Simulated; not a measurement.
# What PBE and CCSD(T) cost for CH5BClFSi

CH5BClFSi (SMILES B[SiH2]C(F)Cl) has 10 atoms, and is taken here as neutral and with spin multiplicity 1. A run at the CCSD(T)/def2-TZVPP level (247 basis functions) needed 2.3 min, on 4 threads of an Arm Neoverse V1. Every run below took under five minutes.

Neighbour distances include: C–Cl 1.78 Å, Si–C 1.91 Å, B–Si 2.01 Å, C–F 1.37 Å. Single points, computed with an electronic-structure code. Each one ran with 4 threads of an Arm Neoverse V1.

| Method | Basis | Energy (hartree) | Correlation energy (hartree) | HOMO–LUMO gap (eV) | Dipole (D) | Wall time | Notes |
| --- | --- | --- | --- | --- | --- | --- | --- |
| PBE-D4 | def2-TZVPP (247 functions) | −915.00733 | – | 2.96 | 1.89 | 2.6 s | also forces |
| r²SCAN-D4 | def2-TZVPP (247 functions) | −915.39380 | – | 3.58 | 2.06 | 4.9 s | also forces |
| B3LYP-D4 | def2-TZVPP (247 functions) | −915.59342 | – | 4.90 | 2.08 | 4.7 s | also forces |
| PBE0-D4 | def2-TZVPP (247 functions) | −915.08512 | – | 5.32 | – | 3.1 s |  |
| ωB97X-V | def2-TZVPP (247 functions) | −915.37358 | – | 9.93 | – | 8.0 s |  |
| B2PLYP | def2-TZVPP (247 functions) | −915.16419 | – | – | – | 5.5 s | 13 frozen orbitals |
| MP2 | def2-QZVPP (461 functions) | −914.29947 | −0.89572 | – | – | 20 s | 13 frozen orbitals |
| CCSD(T) | def2-TZVPP (247 functions) | −914.29072 | −0.91594 | – | – | 2.3 min | 13 frozen orbitals |

On like hardware and at like settings, r²SCAN-D4/def2-TZVPP took about 1.9 times as long as PBE-D4/def2-TZVPP, and B3LYP-D4/def2-TZVPP about 1.8 times. No ratio to PBE-D4/def2-TZVPP is drawn for the other higher levels, since the runs differ in settings.

The CCSD(T)/def2-TZVPP run was launched with `dft run in.yaml --threads 4 --pin off --events-out ev --progress --plain --max-ram 10444MiB`.

Each time is the wall time of a single run on a shared host, where other jobs can slow it. The times of the program are those of a development build of December 2026. Unless noted, its times include a search for a lower state from other starts. The results hold for the settings shown, and need not be converged.
